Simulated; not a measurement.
# SnSi3H9Cl: results and run times by method

SnSi3H9Cl (SMILES [SiH3][SnH2][SiH]([SiH3])Cl) has 14 atoms, and is taken here as neutral and with spin multiplicity 1. A run at the r²SCAN-D4/def2-SVP level (143 basis functions) took 3.3 s, on 2 threads of an Arm Neoverse V2. Every run below took under ten seconds.

Neighbour distances include: Sn–Si 2.54 to 2.57 Å, Si–Cl 2.03 Å, Si–Si 2.32 Å, Sn–H 1.70 Å. Single points, run with an electronic-structure code. Each one ran with 2 threads of an Arm Neoverse V2.
- r²SCAN-D4 (def2-SVP, 143 functions; no search from other starts; core potential): 3.3 s; energy −1547.95804 hartree, HOMO–LUMO gap 5.04 eV
- HF (STO-3G, 72 functions): 0.84 s; energy −7280.05362 hartree

No cost ratio is given, since the runs differ in settings.

The r²SCAN-D4/def2-SVP run was launched with `dft run input.yaml --threads 2 --pin off --max-ram 6090MiB --events-out events.jsonl --progress --plain --runs-dir runs`.

Each time is the wall time of a single run on a host shared with other jobs, which makes it rough. The times of the program are those of a development build of December 2026. Unless noted, its times include a search for a lower state from other starts. The results hold for the settings shown, and need not be converged.
